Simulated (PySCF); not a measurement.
# C7H6N2: results and run times by method

C7H6N2 (SMILES c1ccn2nccc2c1) has 15 atoms, and is taken here as neutral and with spin multiplicity 1. An NMR calculation at the PBE0/pcSseg-2 level (408 basis functions) took 44 s in PySCF, on 2 threads of an AMD EPYC 7B13 (Zen 3). Every run below took under five minutes.

Neighbour distances: N–N 1.34 Å, C–N 1.33 to 1.39 Å, C–C 1.36 to 1.42 Å, C–H 1.08 Å. NMR calculations, computed with PySCF 2.14.0 (with in-house routines). Settings: pcSseg-2 (408 functions); density fitting. Each run used 2 threads of an AMD EPYC 7B13 (Zen 3).

| Method | Mean C shielding (ppm) | Mean H shielding (ppm) | HOMO–LUMO gap (eV) | Wall time | Notes |
| --- | --- | --- | --- | --- | --- |
| KT3 | 63.0 | 24.23 | 3.40 | 61 s |  |
| B97-2 | 56.5 | 24.06 | 4.85 | 41 s |  |
| PBE0 | 54.6 | 23.89 | 5.11 | 44 s | also field gradients |
| ωB97X-D | 52.9 | 23.99 | 8.49 | 57 s |  |

On like hardware and at like settings, ωB97X-D took about as long as KT3. No ratio to KT3 is drawn for PBE0, since the runs differ in settings.

Each time is the wall time of a single run on a host shared with other jobs, which makes it rough. Results belong to these settings; their convergence is not shown here.
